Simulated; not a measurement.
# SnSi3H10: results and run times by method

SnSi3H10 (SMILES [SiH3][SiH2][SiH2][SnH3]) has 14 atoms, and is taken here as neutral and with spin multiplicity 1. A run at the r²SCAN-D4/def2-SVP level (130 basis functions) finished in 6.6 s, on 2 threads of an AMD EPYC (Zen 3).

Neighbour distances: Sn–Si 2.53 Å, Si–Si 2.32 Å, Sn–H 1.68 Å, Si–H 1.46 to 1.47 Å. Single points, computed with an electronic-structure code. Each one ran with 2 threads of an AMD EPYC (Zen 3).

| Method | Basis | Energy (hartree) | Wall time | Notes |
| --- | --- | --- | --- | --- |
| r²SCAN-D4 | def2-SVP (130 functions) | −1088.46903 | 6.6 s | no search from other starts; core potential |
| HF | STO-3G (64 functions) | −6825.98043 | 2.3 s |  |

No ratio is drawn from the two times, since the runs differ in settings.

The r²SCAN-D4/def2-SVP run was launched with `dft run input.yaml --threads 2 --pin off --max-ram 4350MiB --events-out events.jsonl --progress --plain --runs-dir runs`.

Each time is the wall time of a single run on a shared host, where other jobs can slow it. The program was a development build of December 2026, and later builds may differ in speed. Unless noted, its times include a search for a lower state from other starts. The results hold for the settings shown, and need not be converged.
